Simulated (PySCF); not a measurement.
# The cost of calculations on C6H5F5

C6H5F5 (SMILES C=CC=CC(F)(F)C(F)(F)F) has 16 atoms, and is taken here as neutral and with spin multiplicity 1. An NMR calculation at the PBE0/pcSseg-1 level (212 basis functions) took 23 s in PySCF, on 2 threads of an Intel Xeon 6975P-C (Granite Rapids). Every run below took under five minutes.

Neighbour distances: C–F 1.32 to 1.35 Å, C–C 1.34 to 1.54 Å, C–H 1.09 to 1.10 Å. NMR calculations, computed with PySCF 2.14.0 (with in-house routines). Settings: density fitting. Each run used 2 threads of an Intel Xeon 6975P-C (Granite Rapids).
- PBE0 (pcSseg-1, 212 functions; also field gradients): 23 s; mean C shielding 52.3 ppm, mean H shielding 25.09 ppm, HOMO–LUMO gap 5.75 eV
- ωB97X-D (pcSseg-2, 466 functions): 2.0 min; mean C shielding 47.7 ppm, mean H shielding 25.10 ppm, HOMO–LUMO gap 9.21 eV

No cost ratio is given, since the runs differ in settings.

Each time is the wall time of a single run on a shared host, where other jobs can slow it. Results belong to these settings; their convergence is not shown here.
